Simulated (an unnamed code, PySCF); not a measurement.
# Timings for PBr3: RPBE, B2PLYP and more

PBr3 has 4 atoms, and is taken here with a charge of −1 and with spin multiplicity 2. A run at the B2PLYP/def2-TZVPD level (214 basis functions) finished in 51 s in the unnamed code, on 4 threads of an Arm Neoverse V1.

Neighbour distances: P–Br 2.22 Å. Single points, computed with the unnamed code. Settings: unrestricted. Each one ran with 4 threads of an Arm Neoverse V1.
- RPBE-D3(BJ) (6-31G*, 114 functions; density fitting): 5.0 s; energy −8062.54553 hartree
- B2PLYP (def2-TZVPD, 214 functions; 32 frozen orbitals; also forces): 51 s; energy −8062.65434 hartree

No cost ratio is given, since the runs differ in settings.

Another geometry was used too. Neighbour distances: P–Br 2.24 Å. Single point, run with PySCF 2.14.0 (with in-house routines). Settings: ma-def2-TZVP (197 functions); unrestricted; density fitting. ωB97X-D3(BJ) result: energy −8063.68466 hartree.

The B2PLYP/def2-TZVPD run was launched with `dft run in.yaml --threads 4 --pin off --events-out ev --progress --plain --max-ram 10444MiB`.

Each time is the wall time of a single run on a shared host, where other jobs can slow it. The unnamed code was a development build of December 2026, and later builds may differ in speed. Unless noted, its times include a search for a lower state from other starts. The results hold for the settings shown, and need not be converged.
